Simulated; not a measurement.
The cost of calculations on CHF2SSi

CHF2SSi (SMILES [CH+]=[Si-](F)(F)[S-]) has 6 atoms, and is taken here with a charge of −1 and with spin multiplicity 1. A run at the CCSD(T)/def2-SVPD level (125 basis functions) finished in 21 s, on 2 threads of an Arm Neoverse V2. Every run below took under a minute.

Neighbour distances: Si–S 2.09 Å, Si–F 1.68 to 1.69 Å, Si–C 1.81 Å, C–H 1.12 Å. Single points, run with an electronic-structure code. Hardware for each run: 2 threads of an Arm Neoverse V2.

Method   Basis                        Energy (hartree)  Correlation energy (hartree)  HOMO–LUMO gap (eV)  Wall time  Notes
PBE0     def2-TZVPD (215 functions)   −925.83221        –                             3.97                7.2 s      also forces
MP2      def2-TZVPPD (233 functions)  −924.97427        −0.96061                      –                   6.9 s      13 frozen orbitals
CCSD(T)  def2-SVPD (125 functions)    −924.31245        −0.82436                      –                   21 s       13 frozen orbitals

No ratio to PBE0/def2-TZVPD is drawn for MP2/def2-TZVPPD or CCSD(T)/def2-SVPD, since the runs differ in settings.

The CCSD(T)/def2-SVPD run was launched with:
    dft run input.yaml --threads 2 --pin off --max-ram 4350MiB --events-out events.jsonl --progress --plain --runs-dir runs

Each time is the wall time of a single run on a shared host, where other jobs can slow it. The times of the program are those of a development build of December 2026. Unless noted, its times include a search for a lower state from other starts. The results hold for the settings shown, and need not be converged.
